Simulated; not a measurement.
# LaZr7O15: results and run times by method

The system is a supercell of composition LaZr7O15 with a charge of −1 per cell. A run at the r²SCANh level (23 atoms, 1×1×1 shifted k mesh) finished in 12 s, on 8 threads of an Intel Xeon Platinum 8488C (Sapphire Rapids). Every run below took under a minute.

Cell: 23 atoms, edges of 7.358 Å, angles of 121°, 121° and 88.2°, 12.05 Å³ per atom. Single points with forces, run with an electronic-structure code. Settings: a 1×1×1 shifted k mesh; no spin polarisation. Each one ran with 8 threads of an Intel Xeon Platinum 8488C (Sapphire Rapids).

| Method | Basis | Gap (eV) | Largest force (eV/Å) | Wall time |
| --- | --- | --- | --- | --- |
| PBE | PAW (an earlier set), 420 eV | 0.92 | 4.909 | 2.5 s |
| r²SCANh | PAW (an earlier set), 500 eV | 1.78 | 5.296 | 12 s |

No ratio is drawn from the two times, since the runs differ in settings. At one k point in this cell, the results of r²SCANh may be off. The forces show that the atoms are well away from equilibrium.

The r²SCANh run was launched with `dft run input.yaml --threads 8 --pin off --max-ram 18841MiB --backend cpu --events-out ev --progress --plain --runs-dir out`.

Each time is the wall time of a single run on a shared host, where other jobs can slow it. The program was a development build of December 2026, and later builds may differ in speed. Gaps lie between the cell's highest filled and lowest empty level on the k mesh. The 1×1×1 mesh is coarse, and a denser one would cost more. The results hold for the settings shown, and need not be converged.
